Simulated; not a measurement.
# The cost of calculations on C2H7NaSi

C2H7NaSi has 11 atoms, and is taken here as neutral and with spin multiplicity 1. A run at the r²SCAN-D4/def2-SVP level (96 basis functions) took 5.1 s, on 1 thread of an Arm Neoverse V2.

Neighbour distances include: Na–Si 2.81 Å, Si–C 1.75 Å, Na–C 2.61 Å, Na–H 1.59 Å. No bond of normal length joins CH3NaSi and CH4, which come within 2.89 Å. Single points, computed with an electronic-structure code. Hardware for each run: 1 thread of an Arm Neoverse V2.

| Method | Basis | Energy (hartree) | Wall time | Notes |
| --- | --- | --- | --- | --- |
| r²SCAN-D4 | def2-SVP (96 functions) | −531.73012 | 5.1 s | no search from other starts |
| HF | STO-3G (35 functions) | −524.09521 | 0.18 s |  |

No cost ratio is given, since the runs differ in settings.

The r²SCAN-D4/def2-SVP run was launched with `dft run input.yaml --threads 1 --pin off --max-ram 2610MiB --events-out events.jsonl --progress --plain --runs-dir runs`.

Each time is the wall time of a single run on a shared host, where other jobs can slow it. The program was a development build of December 2026, and later builds may differ in speed. Unless noted, its times include a search for a lower state from other starts. Results belong to these settings; their convergence is not shown here.
